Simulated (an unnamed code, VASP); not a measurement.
# What r²SCAN cost for C16Br4

The system is a slab of composition C16Br4. A relaxation of the atoms at the r²SCAN level (20 atoms, 6×10×1 k mesh) needed 6.8 min in the unnamed code, on 4 threads of an Intel Xeon Platinum 8259CL (Cascade Lake).

Starting cell: 20 atoms, edges of 5.035, 2.518 and 23.765 Å, angles of 90°. Relaxation of the atoms, computed with the unnamed code. Further output: fields on a grid. Settings: plane waves to 500 eV with PAW (an earlier set); a 6×10×1 k mesh; no spin polarisation. r²SCAN took 6.8 min on 4 threads of an Intel Xeon Platinum 8259CL (Cascade Lake). Result: no gap.

Another structure of this composition: 20 atoms, edges of 5.051, 2.526 and 23.784 Å, angles of 90°. Single point with forces and stress, run with VASP 6.6.1. Settings: plane waves to 520 eV with PAW (Br, C); a 6×10×1 k mesh; no spin polarisation; PBE, with 1 MPI rank on an Intel Xeon. Result: no gap, largest force 0.062 eV/Å.

The r²SCAN run was launched with `dft run input.yaml --threads 4 --pin off --max-ram 10240MiB --backend cpu --events-out ev --progress --plain --runs-dir out`.

Times are wall-clock times, each measured once on a host shared with other jobs, which makes it rough. The times of the unnamed code are those of a development build of December 2026. The results hold for the settings shown, and need not be converged.
